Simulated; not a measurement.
# What r²SCAN and CCSD(T) cost for C4H3NOS

C4H3NOS (SMILES O=Cc1nccs1) has 10 atoms, and is taken here as neutral and with spin multiplicity 1. A run at the CCSD(T)/def2-SVP level (117 basis functions) needed 18 s, on 2 threads of an Arm Neoverse V2.

Neighbour distances include: C–S 1.72 to 1.75 Å, C–O 1.21 Å, C–N 1.31 to 1.36 Å, C–C 1.38 to 1.48 Å. Single points, run with an electronic-structure code. Each run used 2 threads of an Arm Neoverse V2.
- PBE0 (def2-SVPD, 174 functions; also forces): 6.6 s; energy −681.60578 hartree, HOMO–LUMO gap 5.22 eV, dipole 3.36 D
- MP2 (def2-TZVPP, 270 functions; 11 frozen orbitals): 9.3 s; energy −681.37774 hartree, correlation energy −1.22505 hartree
- CCSD(T) (def2-SVP, 117 functions; 11 frozen orbitals): 18 s; energy −680.74750 hartree, correlation energy −1.06202 hartree

No ratio to PBE0/def2-SVPD is drawn for MP2/def2-TZVPP or CCSD(T)/def2-SVP, since the runs differ in settings.

Another geometry was used too. Neighbour distances include: C–S 1.71 to 1.76 Å, C–O 1.20 Å, C–N 1.30 to 1.34 Å, C–C 1.37 to 1.45 Å. Single point, computed with an electronic-structure code. Settings: def2-SVP (117 functions); no search from other starts. r²SCAN-D4 took 2.4 s on 2 threads of an Arm Neoverse V2. Result: energy −681.86437 hartree, HOMO–LUMO gap 3.23 eV.

The CCSD(T)/def2-SVP run was launched with `dft run input.yaml --threads 2 --pin off --max-ram 5220MiB --events-out events.jsonl --progress --plain --runs-dir runs`.

Each time is the wall time of a single run on a host shared with other jobs, which makes it rough. The program was a development build of December 2026, and later builds may differ in speed. Unless noted, its times include a search for a lower state from other starts. Results belong to these settings; their convergence is not shown here.
